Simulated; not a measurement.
# In14GeP16: results and run times by method

The system is a supercell of composition In14GeP16 with a charge of −2 per cell. A run at the HSE06 level (31 atoms, 1×1×1 shifted k mesh) finished in 25 s, on 8 threads of an Intel Xeon 6975P-C (Granite Rapids).

Cell: 31 atoms, edges of 10.233 Å, angles of 109.5°, 26.61 Å³ per atom. Single points with forces, run with an electronic-structure code. Settings: no spin polarisation. Each run used 8 threads of an Intel Xeon 6975P-C (Granite Rapids).
- LDA (plane waves to 420 eV with PAW (an earlier set); 1×1×1 shifted mesh): 2.4 s; gap 1.08 eV, largest force 0.219 eV/Å
- PBE (plane waves to 420 eV with PAW (an earlier set); 2×2×2 shifted mesh): 6.7 s; gap 1.23 eV, largest force 0.130 eV/Å
- r²SCAN (plane waves to 500 eV with PAW (an earlier set); 1×1×1 shifted mesh): 4.0 s; gap 1.46 eV, largest force 0.246 eV/Å
- HSE06 (plane waves to 420 eV with PAW (an earlier set); 1×1×1 shifted mesh): 25 s; largest force 0.296 eV/Å

With matching settings and hardware, HSE06 took about 10 times as long as LDA. No ratio to LDA is drawn for r²SCAN, since the runs differ in settings. At one k point in this cell, the results of HSE06 may be off.

The HSE06 run was launched with `dft run input.yaml --threads 8 --pin off --max-ram 19783MiB --backend cpu --events-out ev --progress --plain --runs-dir out`.

Each time is the wall time of a single run on a shared host, where other jobs can slow it. The times of the program are those of a development build of December 2026. Gaps lie between the cell's highest filled and lowest empty level on the k mesh. The 1×1×1 mesh is coarse, and a denser one would cost more. The results hold for the settings shown, and need not be converged.
